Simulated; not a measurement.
# Timings for TiNiS2: PBE and r²SCAN

The system is a crystal of composition TiNiS2. A run at the r²SCAN level (4 atoms, 12×12×6 k mesh) needed 36 s, on 1 thread of an AMD EPYC 7R43 (Zen 3).

Cell: 4 atoms, space group P-3m1, edges of 3.390, 3.390 and 5.696 Å, angles of 90°, 90° and 120°, 14.17 Å³ per atom. Single points with forces and stress, computed with an electronic-structure code. Settings: a 12×12×6 k mesh; no spin polarisation. Each one ran with 1 thread of an AMD EPYC 7R43 (Zen 3).

| Method | Basis | Gap (eV) | Pressure (GPa) | Largest force (eV/Å) | Wall time | Notes |
| --- | --- | --- | --- | --- | --- | --- |
| PBE | PAW, 420 eV | none | 0.0 | 0.002 | 78 s | also bands on a path, DOS, Bader charges, populations and fields on a grid |
| r²SCAN | PAW, 500 eV | none | −1.5 | 0.073 | 36 s |  |

No ratio is drawn from the two times, since the runs differ in settings.

The r²SCAN run was launched with `dft run input.yaml --threads 1 --pin off --max-ram 2560MiB --backend cpu --events-out ev --progress --plain --runs-dir out`.

Times are wall-clock times, each measured once on a shared host, where other jobs can slow it. The times of the program are those of a development build of December 2026. Results belong to these settings; their convergence is not shown here.
